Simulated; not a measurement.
# The cost of calculations on C2H9AlGeO

C2H9AlGeO (SMILES O[CH2][AlH][CH2][GeH3]) has 14 atoms, and is taken here as neutral and with spin multiplicity 1. A run at the CCSD(T)/def2-SVP level (137 basis functions) finished in 52 s, on 2 threads of an Intel Xeon at 2.5 GHz (Skylake/Cascade Lake). Every run below took under a minute.

Neighbour distances include: Ge–C 1.97 Å, Al–C 1.95 to 1.98 Å, C–O 1.43 Å, Ge–H 1.54 to 1.55 Å. Single points, computed with an electronic-structure code. Each one ran with 2 threads of an Intel Xeon at 2.5 GHz (Skylake/Cascade Lake).

| Method | Basis | Energy (hartree) | Correlation energy (hartree) | Wall time | Notes |
| --- | --- | --- | --- | --- | --- |
| MP2 | def2-TZVPP (309 functions) | −2474.10619 | −0.93871 | 28 s | 17 frozen orbitals |
| CCSD(T) | def2-SVP (137 functions) | −2473.48727 | −0.85009 | 52 s | 17 frozen orbitals |

No cost ratio is given, since the runs differ in settings.

The CCSD(T)/def2-SVP run was launched with `dft run input.yaml --threads 2 --pin off --max-ram 5220MiB --events-out events.jsonl --progress --plain --runs-dir runs`.

Times are wall-clock times, each measured once on a shared host, where other jobs can slow it. The times of the program are those of a development build of December 2026. Unless noted, its times include a search for a lower state from other starts. The results hold for the settings shown, and need not be converged.
